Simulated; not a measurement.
# What PBE and CCSD(T) cost for C2H5LiO

C2H5LiO has 9 atoms, and is taken here as neutral and with spin multiplicity 1. A run at the CCSD(T)/def2-TZVPP level (182 basis functions) finished in 50 s, on 2 threads of an Arm Neoverse V1. Every run below took under a minute.

Neighbour distances include: C–O 1.26 to 1.51 Å, Li–C 2.01 Å, C–H 1.10 to 1.18 Å, Li–H 1.97 Å. No bond of normal length joins C2H3LiO and H2, which come within 2.10 Å. Single points, computed with an electronic-structure code. Settings: def2-TZVPP (182 functions). Each run used 2 threads of an Arm Neoverse V1.
- PBE-D4: 2.0 s; energy −161.64495 hartree
- r²SCAN-D4: 3.6 s; energy −161.75748 hartree
- B3LYP-D4: 2.5 s; energy −161.87949 hartree
- PBE0-D4: 2.3 s; energy −161.65068 hartree, HOMO–LUMO gap 4.72 eV
- ωB97M-V: 9.0 s; energy −161.77687 hartree
- CCSD(T) (3 frozen orbitals): 50 s; energy −161.53441 hartree, correlation energy −0.69279 hartree

With matching settings and hardware, r²SCAN-D4 took about 1.8 times as long as PBE-D4, ωB97M-V about 4.4 times and CCSD(T) about 24 times.

The CCSD(T) run was launched with `dft run in.yaml --threads 2 --pin off --events-out ev --progress --plain --max-ram 4352MiB`.

Each time is the wall time of a single run on a shared host, where other jobs can slow it. The times of the program are those of a development build of December 2026. Unless noted, its times include a search for a lower state from other starts. The results hold for the settings shown, and need not be converged.
